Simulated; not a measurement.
What PBE and CCSD(T) cost for SnI4

SnI4 has 5 atoms, and is taken here as neutral and with spin multiplicity 1. A run at the CCSD(T)/def2-SVP level (130 basis functions) took 28 s, on 4 threads of an Intel Xeon Platinum 8488C (Sapphire Rapids), building on an earlier run. Every run below took under a minute.

Neighbour distances: I–I 2.72 to 3.43 Å, Sn–I 2.72 to 2.78 Å. Single points, run with an electronic-structure code. Settings: no search from other starts; core potential; started from an earlier run. Each run used 4 threads of an Intel Xeon Platinum 8488C (Sapphire Rapids).

Method      Basis                      Energy (hartree)  Correlation energy (hartree)  HOMO–LUMO gap (eV)  Dipole (D)  Wall time  Notes
PBE-D4      def2-TZVP (250 functions)  −1405.24757       –                             1.47                5.29        2.5 s      also forces
r²SCAN-D4   def2-TZVP (250 functions)  −1405.82500       –                             1.77                –           3.8 s
HF          def2-TZVP (250 functions)  −1400.12977       –                             8.38                –           5.5 s
HSE06-D4    def2-TZVP (250 functions)  −1405.34051       –                             2.46                –           5.0 s
PBE0-D4     def2-TZVP (250 functions)  −1405.34714       –                             3.22                –           4.9 s
r²SCAN0-D4  def2-TZVP (250 functions)  −1405.69175       –                             3.41                –           6.5 s
MP2         def2-TZVP (250 functions)  −1402.41877       −2.28896                      –                   –           7.0 s      20 frozen orbitals
CCSD(T)     def2-SVP (130 functions)   −1400.69546       −0.61410                      –                   –           28 s       20 frozen orbitals

No ratio to PBE-D4/def2-TZVP is drawn for the higher levels, since the runs differ in settings.

The CCSD(T)/def2-SVP run was launched with:
    dft run in.yaml --threads 4 --pin off --events-out ev --progress --plain --max-ram 4787MiB

Times are wall-clock times, each measured once on a shared host, where other jobs can slow it. The program was a development build of December 2026, and later builds may differ in speed. The results hold for the settings shown, and need not be converged.
